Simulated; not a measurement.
# CH4SeSi2: results and run times by method

CH4SeSi2 has 8 atoms, and is taken here as neutral and with spin multiplicity 1. A run at the r²SCAN-D4/def2-SVP level (102 basis functions) needed 3.3 s, on 1 thread of an Intel Xeon Platinum 8375C (Ice Lake).

Neighbour distances include: Si–Se 2.15 Å, Si–Si 2.28 Å, Si–C 1.93 Å, Si–H 1.47 Å. Single points, computed with an electronic-structure code. Each run used 1 thread of an Intel Xeon Platinum 8375C (Ice Lake).

| Method | Basis | Energy (hartree) | Wall time | Notes |
| --- | --- | --- | --- | --- |
| r²SCAN-D4 | def2-SVP (102 functions) | −3020.42864 | 3.3 s | no search from other starts |
| HF | STO-3G (45 functions) | −2984.42309 | 0.75 s |  |

No ratio is drawn from the two times, since the runs differ in settings.

The r²SCAN-D4/def2-SVP run was launched with `dft run input.yaml --threads 1 --pin off --max-ram 2610MiB --events-out events.jsonl --progress --plain --runs-dir runs`.

Each time is the wall time of a single run on a shared host, where other jobs can slow it. The times of the program are those of a development build of December 2026. Unless noted, its times include a search for a lower state from other starts. Results belong to these settings; their convergence is not shown here.
